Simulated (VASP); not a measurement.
# How long does r²SCAN take for Na2PtO2?

The system is a slab of composition Na2PtO2. A run at the r²SCAN level (5 atoms, 6×4×1 shifted k mesh) needed 8.8 min in VASP, with 1 MPI rank on an Intel Xeon Platinum 8375C (Ice Lake). Every run below took under ten minutes.

Cell: 5 atoms, edges of 3.309, 4.544 and 16.615 Å, angles of 90°, 90° and 87.9°. Single point with forces, stress and fields on a grid, computed with VASP 6.6.1. Settings: plane waves to 520 eV with PAW (Na_pv, O, Pt); a 4×3×1 k mesh; no spin polarisation. LDA took 38 s with 1 MPI rank on an Intel Xeon 6975P-C (Granite Rapids). Result: no gap, largest force 3.340 eV/Å.

The forces show that the atoms are well away from equilibrium.

Another structure of this composition: 5 atoms, edges of 3.096, 4.570 and 20.416 Å, angles of 90°, 90° and 92.4°. Single point with forces, stress and fields on a grid, run with VASP 6.6.1. Settings: plane waves to 580 eV with PAW (Na_pv, O, Pt); a 6×4×1 shifted k mesh; no spin polarisation. r²SCAN took 8.8 min with 1 MPI rank on an Intel Xeon Platinum 8375C (Ice Lake). Result: gap 0.60 eV, largest force 8.368 eV/Å.

The forces show that the atoms are well away from equilibrium. The time of r²SCAN includes a first step with PBE, which took 3.0 min.

Each step of the r²SCAN run was launched with `mpirun -np 1 vasp_std > vasp.out`.

Each time is the wall time of a single run on a shared host, where other jobs can slow it. Gaps lie between the cell's highest filled and lowest empty level on the k mesh. The 4×3×1 mesh is coarse, and a denser one would cost more. The results hold for the settings shown, and need not be converged.
